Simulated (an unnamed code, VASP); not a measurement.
# Timings for CsO: PBE and r²SCAN

The system is a crystal of composition CsO. A relaxation of cell and atoms at the r²SCAN+rVV10 level (4 atoms, 6×6×4 k mesh) finished in 69 min in VASP, with 1 MPI rank on an AMD EPYC (Zen 3).

Starting cell: 4 atoms, space group P6_3/mmc, edges of 4.531, 4.531 and 6.367 Å, angles of 90°, 90° and 120°, 28.30 Å³ per atom. Relaxation of cell and atoms, run with VASP 6.6.1. Settings: plane waves to 660 eV with PAW (Cs_sv, O); a 6×6×4 k mesh; no spin polarisation. r²SCAN+rVV10 took 69 min with 1 MPI rank on an AMD EPYC (Zen 3). Result: relaxed volume 29.28 Å³/atom, no gap.

The time of r²SCAN+rVV10 includes a first relaxation with PBE, which took 18 min.

Starting cell: 4 atoms, space group P6_3/mmc, edges of 4.018, 4.018 and 7.460 Å, angles of 90°, 90° and 120°, 26.07 Å³ per atom. Relaxation of cell and atoms, computed with the unnamed code. Further output: populations. Settings: plane waves to 420 eV with PAW; a 6×6×4 k mesh; spin-polarised; PBE. Result: relaxed volume 27.93 Å³/atom, no gap, net moment 2.00 μB.

Each step of the r²SCAN+rVV10 run was launched with `mpirun -np 1 vasp_std > vasp.out`.

Each time is the wall time of a single run on a host shared with other jobs, which makes it rough. The results hold for the settings shown, and need not be converged.
